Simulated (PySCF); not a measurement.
# The cost of calculations on C6H11Cl

C6H11Cl (SMILES CC(C)=C(C)CCl) has 18 atoms, and is taken here as neutral and with spin multiplicity 1. An NMR calculation at the PBE0/pcSseg-1 level (181 basis functions) needed 30 s in PySCF, on 1 thread of an Arm Neoverse V1. Every run below took under a minute.

Neighbour distances: C–Cl 1.81 Å, C–C 1.34 to 1.50 Å, C–H 1.09 Å. NMR calculations with field gradients, run with PySCF 2.14.0 (with in-house routines). Settings: pcSseg-1 (181 functions); density fitting. Hardware for each run: 1 thread of an Arm Neoverse V1.

| Method | Mean C shielding (ppm) | Mean H shielding (ppm) | HOMO–LUMO gap (eV) | Wall time | Notes |
| --- | --- | --- | --- | --- | --- |
| PBE0 | 120.9 | 29.45 | 6.58 | 30 s |  |
| mPW1PW91 | 120.0 | 29.50 | 6.59 | 33 s | also fields on a grid |

No cost ratio is given, since the runs differ in settings.

Times are wall-clock times, each measured once on a host shared with other jobs, which makes it rough. The results hold for the settings shown, and need not be converged.
